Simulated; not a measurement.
What PBE and CCSD(T) cost for CH4ClSi

CH4ClSi has 7 atoms, and is taken here with a charge of −1 and with spin multiplicity 1. A run at the CCSD(T)/def2-TZVPPD level (204 basis functions) took 56 s, on 2 threads of an Arm Neoverse V1. Every run below took under a minute.

Neighbour distances: Si–Cl 2.23 Å, Si–C 1.74 Å, C–H 1.09 Å, H–H 0.75 Å. No bond of normal length joins CH2ClSi and H2, which come within 2.78 Å. Single points, run with an electronic-structure code. Settings: def2-TZVPPD (204 functions). Each one ran with 2 threads of an Arm Neoverse V1.

Method     Energy (hartree)  Correlation energy (hartree)  HOMO–LUMO gap (eV)  Wall time  Notes
PBE-D4     −789.87083        –                             –                   2.2 s
r²SCAN-D4  −790.17571        –                             –                   4.6 s
B3LYP-D4   −790.31507        –                             –                   3.8 s
PBE0-D4    −789.93558        –                             5.01                3.0 s
ωB97M-V    −790.18802        –                             –                   12 s
CCSD(T)    −789.23677        −0.58546                      –                   56 s       11 frozen orbitals

On like hardware and at like settings, r²SCAN-D4 took about 2.1 times as long as PBE-D4, ωB97M-V about 5.5 times and CCSD(T) about 25 times.

The CCSD(T) run was launched with:
    dft run in.yaml --threads 2 --pin off --events-out ev --progress --plain --max-ram 4352MiB

Each time is the wall time of a single run on a shared host, where other jobs can slow it. The times of the program are those of a development build of December 2026. Unless noted, its times include a search for a lower state from other starts. Results belong to these settings; their convergence is not shown here.
